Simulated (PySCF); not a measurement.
C10H4N2Se2: results and run times by method

C10H4N2Se2 (SMILES N#Cc1cc[se]c1-c1[se]ccc1C#N) has 18 atoms, and is taken here as neutral and with spin multiplicity 1. An NMR calculation at the PBE0/6-31G* level (240 basis functions) finished in 70 s in PySCF, on 1 thread of an Arm Neoverse V2.

Neighbour distances: C–Se 1.85 to 1.89 Å, C–N 1.15 Å, C–C 1.36 to 1.43 Å, C–H 1.08 Å. NMR calculations, computed with PySCF 2.14.0 (with in-house routines). Settings: 6-31G* (240 functions); density fitting. Each run used 1 thread of an Arm Neoverse V2.

Method   Mean C shielding (ppm)  Mean H shielding (ppm)  HOMO–LUMO gap (eV)  Wall time
PBE0     70.5                    25.03                   3.96                70 s
ωB97X-D  69.9                    25.10                   7.12                98 s

Each time is the wall time of a single run on a host shared with other jobs, which makes it rough. The results hold for the settings shown, and need not be converged.
